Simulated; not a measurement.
# V5H19O22: results and run times by method

V5H19O22 has 46 atoms, and is taken here as neutral and with spin multiplicity 3, which need not be its ground state. A run at the PBE0-D4/def2-SVP level (558 basis functions) took 24 s, on one NVIDIA H100 GPU and 2 threads of an AMD EPYC 7R13 (Zen 3).

Neighbour distances: V–O 1.60 to 2.25 Å, V–H 2.29 Å, O–H 0.97 to 1.08 Å. No bond of normal length joins its 5 pieces, which come within 1.38 Å. Single points, run with an electronic-structure code. Settings: no search from other starts. Hardware for each run: one NVIDIA H100 GPU and 2 threads of an AMD EPYC 7R13 (Zen 3).
- PBE-D4 (def2-SVP, 558 functions; unrestricted; density fitting; started from an earlier run): 17 s; energy −6382.78569 hartree
- PBE0-D4 (def2-SVP, 558 functions; unrestricted; density fitting): 24 s; energy −6382.50784 hartree
- r²SCANh-D3(BJ)-ATM (6-31G, 371 functions; restricted open-shell; also forces): 30 s; energy −6385.36964 hartree, dipole 6.44 D

No ratio to PBE-D4/def2-SVP is drawn for PBE0-D4/def2-SVP or r²SCANh-D3(BJ)-ATM/6-31G, since the runs differ in settings.

The PBE0-D4/def2-SVP run was launched with `dft run in.yaml --threads 2 --pin off --events-out ev --progress --plain --max-ram 22528MiB --backend cuda --devices 0, --max-vram 18GiB`.

Each time is the wall time of a single run on a host shared with other jobs, which makes it rough. Other jobs may have used the GPU too. The program was a development build of December 2026, and later builds may differ in speed. The results hold for the settings shown, and need not be converged.
